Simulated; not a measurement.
# How long does CCSD(T) take for BPH?

BPH has 3 atoms, and is taken here as neutral and with spin multiplicity 4, which need not be its ground state. A run at the CCSD(T)/def2-QZVPP level (157 basis functions) took 16 s, on 4 threads of an Arm Neoverse V1. Every run below took under five minutes.

Neighbour distances: B–P 1.86 Å, P–H 1.44 Å. The geometry need not be a minimum. Single points, computed with an electronic-structure code.

| Method | Basis | Energy (hartree) | Correlation energy (hartree) | Wall time | Hardware | Notes |
| --- | --- | --- | --- | --- | --- | --- |
| PBE | cc-pVDZ (37 functions) | −366.39317 | – | 0.97 s | 1 thread, AMD EPYC 7R13 (Zen 3) | unrestricted |
| r²SCAN | cc-pVDZ (37 functions) | −366.55820 | – | 2.3 s | 1 thread, AMD EPYC 7R13 (Zen 3) | unrestricted |
| HF | cc-pVDZ (37 functions) | −365.85298 | – | 0.40 s | 1 thread, AMD EPYC 7R13 (Zen 3) | unrestricted |
| B3LYP | cc-pVDZ (37 functions) | −366.61476 | – | 1.2 s | 1 thread, AMD EPYC 7R13 (Zen 3) | unrestricted |
| PBE0 | cc-pVDZ (37 functions) | −366.43111 | – | 0.89 s | 1 thread, AMD EPYC 7R13 (Zen 3) | unrestricted |
| ωB97M-V | cc-pVDZ (37 functions) | −366.55282 | – | 3.1 s | 1 thread, AMD EPYC 7R13 (Zen 3) | unrestricted |
| B2PLYP | cc-pVDZ (37 functions) | −366.42963 | – | 1.3 s | 1 thread, AMD EPYC 7R13 (Zen 3) | 6 frozen orbitals; unrestricted |
| RPA@PBE | cc-pVDZ (37 functions) | −366.12143 | −0.28692 | 1.5 s | 1 thread, AMD EPYC 7R13 (Zen 3) | 6 frozen orbitals; unrestricted |
| SC-NEVPT2(5,5) | 6-31G (24 functions) | −365.85239 | – | 1.1 s | 1 thread, Arm Neoverse V2 | frozen core; restricted open-shell |
| CCSD(T) | cc-pVDZ (37 functions) | −366.02480 | −0.17182 | 1.9 s | 1 thread, AMD EPYC 7R13 (Zen 3) | 6 frozen orbitals; unrestricted |
| CCSD(T) | def2-QZVPP (157 functions) | −366.10188 | −0.22479 | 16 s | 4 threads, Arm Neoverse V1 | 6 frozen orbitals; unrestricted |
| CCSDT(Q) | cc-pVDZ (37 functions) | −366.02653 | −0.17355 | 9.0 s | 1 thread, AMD EPYC 7R13 (Zen 3) | 6 frozen orbitals; unrestricted |
| CCSDTQ | cc-pVDZ (37 functions) | −366.02654 | −0.17356 | 40 s | 1 × NVIDIA H100 + 2 threads, AMD EPYC 7R13 (Zen 3) | 6 frozen orbitals; unrestricted |
| full CI | 6-31G (24 functions) | −365.87433 | – | 85 s | 1 thread, Arm Neoverse V2 | 6 frozen orbitals; restricted open-shell |

No ratio to PBE/cc-pVDZ is drawn for the higher levels, because of different hardware or settings or searches for a lower state. CCSDTQ/cc-pVDZ lies 1.74 millihartree below CCSD(T)/cc-pVDZ. A busy host probably lengthened the run of CCSDTQ/cc-pVDZ.

Another geometry was used too. Neighbour distances: B–P 1.70 Å, P–H 1.53 Å. Single points, run with an electronic-structure code. Settings: 6-31G (24 functions). Each one ran with 1 thread of an Arm Neoverse V2.

| Method | Energy (hartree) | Correlation energy (hartree) | Wall time | Notes |
| --- | --- | --- | --- | --- |
| PBE | −366.28235 | – | 1.1 s | unrestricted |
| MP2 | −365.77875 | −0.08210 | 0.12 s | 6 frozen orbitals; restricted open-shell; no search from other starts |

No cost ratio is given, since the runs differ in settings.

The CCSD(T)/def2-QZVPP run was launched with `dft run in.yaml --threads 4 --pin off --events-out ev --progress --plain --max-ram 9574MiB`.

Times are wall-clock times, each measured once on a shared host, where other jobs can slow it. Other jobs may have used the GPU too. The times of the program are those of a development build of December 2026. Unless noted, its times include a search for a lower state from other starts. The results hold for the settings shown, and need not be converged.
